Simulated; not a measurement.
What PBE and HSE06 cost for NaTaWO6

The system is a crystal of composition NaTaWO6. A run at the HSE06 level (18 atoms, 4×4×4 k mesh) finished in 2.9 min, on one NVIDIA H100 GPU and 4 threads of an AMD EPYC 7R13 (Zen 3). Every run below took under five minutes.

Cell: 18 atoms, space group Imma, edges of 7.313 Å, angles of 120°, 120° and 90°, 15.36 Å³ per atom. Single points with forces, stress and bands on a path, computed with an electronic-structure code. Settings: no spin polarisation. Each run used one NVIDIA H100 GPU and 4 threads of an AMD EPYC 7R13 (Zen 3).

Method  Basis        k mesh  Gap (eV)  Pressure (GPa)  Largest force (eV/Å)  Wall time  Notes
PBE     PAW, 420 eV  6×6×6   3.09      4.2             0.246                 8.9 s      also fields on a grid
r²SCAN  PAW, 500 eV  6×6×6   3.38      0.0             0.002                 18 s
HSE06   PAW, 420 eV  4×4×4   4.33      −1.5            0.234                 2.9 min
PBE0    PAW, 420 eV  4×4×4   5.09      −1.5            0.236                 2.1 min

No ratio to PBE is drawn for r²SCAN, HSE06 or PBE0, since the runs differ in settings.

Starting cell: 18 atoms, space group Imma, edges of 7.372 Å, angles of 120°, 120° and 90°, 15.74 Å³ per atom. Relaxation of cell and atoms, computed with an electronic-structure code. Settings: plane waves to 500 eV with PAW; a 4×4×4 k mesh; no spin polarisation. r²SCAN took 13 s on one NVIDIA H100 GPU and 4 threads of an AMD EPYC 7R13 (Zen 3). Result: relaxed volume 15.36 Å³/atom, gap 3.38 eV.

Each time is the wall time of a single run on a shared host, where other jobs can slow it. Other jobs may have used the GPU too. The times of the program are those of a development build of December 2026. Gaps are read on the k mesh, which can miss the band edges. Results belong to these settings; their convergence is not shown here.
